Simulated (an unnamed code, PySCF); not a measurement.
# The cost of calculations on C5H7Cl3

C5H7Cl3 (SMILES ClC(Cl)(Cl)C1CCC1) has 15 atoms, and is taken here as neutral and with spin multiplicity 1.

Neighbour distances: C–Cl 1.77 to 1.78 Å, C–C 1.51 to 1.54 Å, C–H 1.09 Å. Single points, run with the unnamed code. Each run used 4 threads of an Arm Neoverse V2.

| Method | Basis | Energy (hartree) | Wall time | Notes |
| --- | --- | --- | --- | --- |
| r²SCAN-D4 | def2-SVP (159 functions) | −1574.53836 | 2.1 s | no search from other starts |
| HF | STO-3G (59 functions) | −1554.83045 | 0.24 s |  |

No cost ratio is given, since the runs differ in settings.

Neighbour distances: C–Cl 1.77 to 1.78 Å, C–C 1.51 to 1.54 Å, C–H 1.09 Å. NMR calculation with field gradients, computed with PySCF 2.14.0 (with in-house routines). Settings: pcSseg-1 (192 functions); density fitting; PBE0. Result: mean C shielding 137.4 ppm, mean H shielding 29.41 ppm, HOMO–LUMO gap 8.09 eV.

The r²SCAN-D4/def2-SVP run was launched with `dft run input.yaml --threads 4 --pin off --max-ram 7830MiB --events-out events.jsonl --progress --plain --runs-dir runs`.

Times are wall-clock times, each measured once on a host shared with other jobs, which makes it rough. The times of the unnamed code are those of a development build of December 2026. Unless noted, its times include a search for a lower state from other starts. The results hold for the settings shown, and need not be converged.
